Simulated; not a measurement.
# What r²SCAN and CCSD(T) cost for C5H9F

C5H9F (SMILES C=CCC(C)F) has 15 atoms, and is taken here as neutral and with spin multiplicity 1. A run at the CCSD(T)/def2-SVP level (129 basis functions) finished in 37 s, on 2 threads of an Arm Neoverse V1.

Neighbour distances: C–F 1.39 Å, C–C 1.33 to 1.52 Å, C–H 1.09 to 1.11 Å. Single points, computed with an electronic-structure code. Hardware for each run: 2 threads of an Arm Neoverse V1.
- MP2 (def2-TZVPP, 312 functions; 6 frozen orbitals): 13 s; energy −295.20969 hartree, correlation energy −1.09363 hartree
- CCSD(T) (def2-SVP, 129 functions; 6 frozen orbitals): 37 s; energy −294.74790 hartree, correlation energy −0.96995 hartree

No cost ratio is given, since the runs differ in settings.

Another geometry was used too. Neighbour distances: C–F 1.39 Å, C–C 1.32 to 1.53 Å, C–H 1.08 to 1.10 Å. Single point, run with an electronic-structure code. Settings: def2-SVP (129 functions); no search from other starts. r²SCAN-D4 took 2.6 s on 2 threads of an Arm Neoverse V1. Result: energy −295.37957 hartree, HOMO–LUMO gap 6.16 eV.

The CCSD(T)/def2-SVP run was launched with `dft run input.yaml --threads 2 --pin off --max-ram 5220MiB --events-out events.jsonl --progress --plain --runs-dir runs`.

Times are wall-clock times, each measured once on a host shared with other jobs, which makes it rough. The program was a development build of December 2026, and later builds may differ in speed. Unless noted, its times include a search for a lower state from other starts. Results belong to these settings; their convergence is not shown here.
